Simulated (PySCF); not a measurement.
# C8H18BN: results and run times by method

C8H18BN (SMILES C[N+]1(CC2CC2)[BH2-]CCC1) has 28 atoms, and is taken here as neutral and with spin multiplicity 1. An NMR calculation at the B3LYP/pcSseg-1 level (260 basis functions) finished in 2.6 min in PySCF, on 1 thread of an Intel Xeon at 2.5 GHz. Every run below took under five minutes.

Neighbour distances include: C–N 1.47 to 1.49 Å, B–N 1.66 Å, C–C 1.50 to 1.54 Å, B–C 1.64 Å. NMR calculations, computed with PySCF 2.14.0 (with in-house routines). Settings: pcSseg-1 (260 functions); density fitting. Hardware for each run: 1 thread of an Intel Xeon at 2.5 GHz.
- B3LYP: 2.6 min; mean C shielding 148.6 ppm, mean H shielding 29.76 ppm, HOMO–LUMO gap 7.74 eV
- PBE0 (continuum solvent, dichloromethane): 2.6 min; mean C shielding 155.4 ppm, mean H shielding 29.61 ppm, HOMO–LUMO gap 8.87 eV

No ratio is drawn from the two times, since the runs differ in settings.

Times are wall-clock times, each measured once on a host shared with other jobs, which makes it rough. The results hold for the settings shown, and need not be converged.
